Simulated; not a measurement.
# Be3MnGe2 at 2 levels of theory: results, times and hardware

The system is a crystal of composition Be3MnGe2. A run at the r²SCAN level (6 atoms, 8×8×8 k mesh) finished in 74 s, on 1 thread of an Arm Neoverse N1. Every run below took under five minutes.

Starting cell: 6 atoms, space group P4mm, edges of 4.110, 4.110 and 4.742 Å, angles of 90°, 13.35 Å³ per atom. Relaxation of cell and atoms, computed with an electronic-structure code. Settings: plane waves to 420 eV with PAW; an 8×8×8 k mesh; no spin polarisation. PBE took 2.3 min on 1 thread of an Arm Neoverse N1. Result: relaxed volume 13.38 Å³/atom, no gap.

Another cell: 6 atoms, space group P4mm, edges of 4.112, 4.112 and 4.748 Å, angles of 90°, 13.38 Å³ per atom. Single point with forces and stress, computed with an electronic-structure code. Settings: plane waves to 500 eV with PAW; an 8×8×8 k mesh; no spin polarisation. r²SCAN took 74 s on 1 thread of an Arm Neoverse N1. Result: no gap, pressure −2.1 GPa, largest force 0.245 eV/Å.

The r²SCAN run was launched with `dft run input.yaml --threads 1 --pin off --max-ram 2560MiB --backend cpu --events-out ev --progress --plain --runs-dir out`.

Times are wall-clock times, each measured once on a host shared with other jobs, which makes it rough. The program was a development build of December 2026, and later builds may differ in speed. Results belong to these settings; their convergence is not shown here.
